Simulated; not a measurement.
# CH9AsSi2: results and run times by method

CH9AsSi2 (SMILES C[SiH]([SiH3])[AsH2]) has 13 atoms, and is taken here as neutral and with spin multiplicity 1. A run at the CCSD(T)/def2-TZVPP level (289 basis functions) needed 4.5 min, on 4 threads of an Arm Neoverse V2. Every run below took under five minutes.

Neighbour distances include: Si–As 2.37 Å, Si–Si 2.34 Å, Si–C 1.88 Å, As–H 1.52 Å. Single points, computed with an electronic-structure code. Hardware for each run: 4 threads of an Arm Neoverse V2.

| Method | Basis | Energy (hartree) | Correlation energy (hartree) | HOMO–LUMO gap (eV) | Dipole (D) | Wall time | Notes |
| --- | --- | --- | --- | --- | --- | --- | --- |
| PBE-D4 | def2-TZVPP (289 functions) | −2857.72901 | – | 5.13 | 0.90 | 2.9 s | also forces |
| r²SCAN-D4 | def2-TZVPP (289 functions) | −2858.33875 | – | 5.61 | 0.94 | 5.5 s | also forces |
| B3LYP-D4 | def2-TZVPP (289 functions) | −2858.53872 | – | 6.54 | 0.90 | 6.5 s | also forces |
| PBE0-D4 | def2-TZVPP (289 functions) | −2857.86558 | – | 6.91 | – | 4.2 s |  |
| ωB97X-V | def2-TZVPP (289 functions) | −2858.11767 | – | 11.01 | – | 10 s |  |
| B2PLYP | def2-TZVPP (289 functions) | −2857.76045 | – | – | – | 7.0 s | 20 frozen orbitals |
| MP2 | def2-QZVPP (556 functions) | −2856.30858 | −1.02437 | – | – | 30 s | 20 frozen orbitals |
| CCSD(T) | def2-TZVPP (289 functions) | −2856.02304 | −0.80378 | – | – | 4.5 min | 20 frozen orbitals |

With matching settings and hardware, r²SCAN-D4/def2-TZVPP took about 1.9 times as long as PBE-D4/def2-TZVPP, and B3LYP-D4/def2-TZVPP about 2.3 times. No ratio to PBE-D4/def2-TZVPP is drawn for the other higher levels, since the runs differ in settings.

The CCSD(T)/def2-TZVPP run was launched with `dft run in.yaml --threads 4 --pin off --events-out ev --progress --plain --max-ram 10444MiB`.

Each time is the wall time of a single run on a host shared with other jobs, which makes it rough. The program was a development build of December 2026, and later builds may differ in speed. Unless noted, its times include a search for a lower state from other starts. The results hold for the settings shown, and need not be converged.
